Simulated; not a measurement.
# What r²SCAN and CCSD(T) cost for C4H6ClFO

C4H6ClFO (SMILES FC1CC(Cl)CO1) has 13 atoms, and is taken here as neutral and with spin multiplicity 1. A run at the CCSD(T)/def2-SVP level (132 basis functions) finished in 51 s, on 2 threads of an Arm Neoverse V1.

Neighbour distances include: C–Cl 1.82 Å, C–F 1.40 Å, C–O 1.39 to 1.43 Å, C–C 1.53 to 1.55 Å. Single points, computed with an electronic-structure code. Hardware for each run: 2 threads of an Arm Neoverse V1.
- MP2 (def2-TZVPP, 312 functions; 11 frozen orbitals): 16 s; energy −790.24296 hartree, correlation energy −1.33820 hartree
- CCSD(T) (def2-SVP, 132 functions; 11 frozen orbitals): 51 s; energy −789.49126 hartree, correlation energy −1.13327 hartree

No ratio is drawn from the two times, since the runs differ in settings.

Another geometry was used too. Neighbour distances include: C–Cl 1.79 Å, C–F 1.39 Å, C–O 1.37 to 1.42 Å, C–C 1.53 to 1.54 Å. Single point, run with an electronic-structure code. Settings: def2-SVP (132 functions); no search from other starts. r²SCAN-D4 took 3.9 s on 2 threads of an Arm Neoverse V1. Result: energy −790.70430 hartree, HOMO–LUMO gap 6.92 eV.

The CCSD(T)/def2-SVP run was launched with `dft run input.yaml --threads 2 --pin off --max-ram 5220MiB --events-out events.jsonl --progress --plain --runs-dir runs`.

Times are wall-clock times, each measured once on a shared host, where other jobs can slow it. The program was a development build of December 2026, and later builds may differ in speed. Unless noted, its times include a search for a lower state from other starts. The results hold for the settings shown, and need not be converged.
